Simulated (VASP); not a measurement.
# Mo14Sn at 3 levels of theory: results, times and hardware

The system is a supercell of composition Mo14Sn. A run at the r²SCAN level (15 atoms, 3×3×3 k mesh) took 21 min in VASP, with 1 MPI rank on an AMD EPYC (Zen 5).

Cell: 15 atoms, edges of 6.323 Å, angles of 90°, 16.85 Å³ per atom. Single points with forces and stress, run with VASP 6.6.1. Settings: a 3×3×3 k mesh; no spin polarisation.

| Method | Basis | Gap (eV) | Pressure (GPa) | Largest force (eV/Å) | Wall time | Hardware |
| --- | --- | --- | --- | --- | --- | --- |
| PBE | PAW (Mo_sv, Sn_d), 400 eV | none | −1.7 | 0.011 | 4.8 min | 1 MPI rank, Intel Xeon |
| PBEsol | PAW (Mo_sv, Sn_d), 400 eV | none | −8.8 | 0.094 | 5.8 min | 1 MPI rank, Intel Xeon |
| r²SCAN | PAW (Mo_sv, Sn_d), 440 eV | none | −3.2 | 0.111 | 21 min | 1 MPI rank, AMD EPYC (Zen 5) |

No ratio to PBE is drawn for r²SCAN, since the runs differ in hardware and settings. The time of r²SCAN includes a first step with PBE, which took 6.4 min.

Each step of the r²SCAN run was launched with `mpirun -np 1 vasp_std > vasp.out`.

Times are wall-clock times, each measured once on a shared host, where other jobs can slow it. Results belong to these settings; their convergence is not shown here.
